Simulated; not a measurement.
# The cost of calculations on Li5

Li5 has 5 atoms, and is taken here with a charge of +1 and with spin multiplicity 1. A run at the CCSD(T)/def2-TZVPP level (95 basis functions) finished in 1.5 s, on 4 threads of an Intel Xeon Platinum 8488C (Sapphire Rapids), building on an earlier run. Every run below took under ten seconds.

Neighbour distances: Li–Li 2.71 to 3.11 Å. Single points, run with an electronic-structure code. Each one ran with 4 threads of an Intel Xeon Platinum 8488C (Sapphire Rapids).
- PBE (def2-TZVP, 70 functions; no search from other starts; started from an earlier run): 0.30 s; energy −37.27818 hartree, HOMO–LUMO gap 0.66 eV
- r²SCAN (def2-TZVP, 70 functions; no search from other starts; started from an earlier run): 0.55 s; energy −37.36157 hartree, HOMO–LUMO gap 0.86 eV
- PBE0 (def2-TZVP, 70 functions): 0.35 s; energy −37.30045 hartree, HOMO–LUMO gap 1.75 eV
- CCSD(T) (def2-TZVPP, 95 functions; no frozen orbitals; no search from other starts; started from an earlier run): 1.5 s; energy −37.31758 hartree, correlation energy −0.24962 hartree

No ratio to PBE/def2-TZVP is drawn for r²SCAN/def2-TZVP, PBE0/def2-TZVP or CCSD(T)/def2-TZVPP, because of different settings or a start from an earlier run.

The CCSD(T)/def2-TZVPP run was launched with `dft run in.yaml --threads 4 --pin off --events-out ev --progress --plain --max-ram 3916MiB`.

Times are wall-clock times, each measured once on a host shared with other jobs, which makes it rough. The times of the program are those of a development build of December 2026. Unless noted, its times include a search for a lower state from other starts. Results belong to these settings; their convergence is not shown here.
